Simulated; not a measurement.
# The cost of calculations on La3BiSe3

The system is a crystal of composition La3BiSe3. A run at the r²SCAN level (7 atoms, 6×6×4 k mesh) took 1.8 min, on 1 thread of an Intel Xeon 6975P-C (Granite Rapids). Every run below took under five minutes.

Starting cell: 7 atoms, space group Pm, edges of 6.142, 5.185 and 9.672 Å, angles of 90°, 90.4° and 90°, 44.00 Å³ per atom. Relaxation of cell and atoms, computed with an electronic-structure code. Settings: plane waves to 420 eV with PAW; a 4×4×2 k mesh; no spin polarisation. PBE took 85 s on 1 thread of an Intel Xeon 6975P-C (Granite Rapids). Result: relaxed volume 43.36 Å³/atom, gap 0.87 eV.

Another cell: 7 atoms, edges of 6.161, 5.147 and 9.579 Å, angles of 90°, 90.3° and 90°, 43.39 Å³ per atom. Single point with forces and stress, computed with an electronic-structure code. Settings: plane waves to 500 eV with PAW; a 6×6×4 k mesh; no spin polarisation. r²SCAN took 1.8 min on 1 thread of an Intel Xeon 6975P-C (Granite Rapids). Result: gap 1.14 eV, pressure −0.2 GPa, largest force 0.035 eV/Å.

The r²SCAN run was launched with `dft run input.yaml --threads 1 --pin off --max-ram 2560MiB --backend cpu --events-out ev --progress --plain --runs-dir out`.

Times are wall-clock times, each measured once on a shared host, where other jobs can slow it. The program was a development build of December 2026, and later builds may differ in speed. Gaps are read on the k mesh, which can miss the band edges. The results hold for the settings shown, and need not be converged.
